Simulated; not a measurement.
# CrO3Cl: results and run times by method

CrO3Cl has 5 atoms, and is taken here with a charge of −1 and with spin multiplicity 1. A run at the RPA@PBE/def2-TZVPD level (214 basis functions) needed 6.0 s, on 4 threads of an Arm Neoverse V1, building on an earlier run.

Neighbour distances: Cr–Cl 2.24 Å, Cr–O 1.57 Å. Single points, computed with an electronic-structure code. Settings: def2-TZVPD (214 functions); no search from other starts; started from an earlier run. Each one ran with 4 threads of an Arm Neoverse V1.

| Method | Energy (hartree) | Correlation energy (hartree) | HOMO–LUMO gap (eV) | Wall time | Notes |
| --- | --- | --- | --- | --- | --- |
| LDA | −1725.43410 | – | 3.15 | 1.5 s |  |
| PBE-D4 | −1730.09395 | – | 3.19 | 3.1 s | also forces |
| r²SCAN-D4 | −1730.54239 | – | 3.49 | 5.5 s |  |
| HF | −1727.36196 | – | 11.98 | 2.9 s |  |
| B3LYP-D4 | −1730.69778 | – | 5.10 | 4.2 s |  |
| PBE0-D4 | −1730.03218 | – | 5.62 | 3.7 s |  |
| ωB97M-V | −1730.46932 | – | 9.89 | 12 s |  |
| B2PLYP | −1730.27485 | – | – | 7.0 s | 13 frozen orbitals |
| MP2 | −1729.16995 | −1.80797 | – | 15 s | 13 frozen orbitals |
| RPA@PBE | −1729.56087 | −2.31058 | – | 6.0 s | 13 frozen orbitals |

No ratio to PBE-D4 is drawn for the higher levels, since the runs differ in settings.

The RPA@PBE run was launched with `dft run in.yaml --threads 4 --pin off --events-out ev --progress --plain --max-ram 3916MiB`.

Times are wall-clock times, each measured once on a host shared with other jobs, which makes it rough. The program was a development build of December 2026, and later builds may differ in speed. The results hold for the settings shown, and need not be converged.
